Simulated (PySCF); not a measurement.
# How long does PBE0 take for C3H4F3S?

C3H4F3S (SMILES CC([S-])C(F)(F)F) has 11 atoms, and is taken here with a charge of −1 and with spin multiplicity 1. A TDDFT calculation at the PBE0/def2-SVPD level (188 basis functions) needed 20 s in PySCF, on 1 thread of an Arm Neoverse V1. Every run below took under a minute.

Neighbour distances: C–S 1.81 Å, C–F 1.34 to 1.38 Å, C–C 1.51 to 1.53 Å, C–H 1.09 to 1.10 Å. TDDFT calculations with polarisability, computed with PySCF 2.14.0 (with in-house routines). Settings: density fitting. Each run used 1 thread of an Arm Neoverse V1.
- revPBE (pcseg-1, 122 functions; 3 singlets): 14 s; lowest singlet excitation 4.10 eV, HOMO–LUMO gap 4.01 eV
- PBE0 (def2-SVPD, 188 functions; 6 singlets and 2 triplets): 20 s; lowest singlet excitation 3.91 eV, HOMO–LUMO gap 4.80 eV

No cost ratio is given, since the runs differ in settings.

Times are wall-clock times, each measured once on a host shared with other jobs, which makes it rough. Results belong to these settings; their convergence is not shown here.
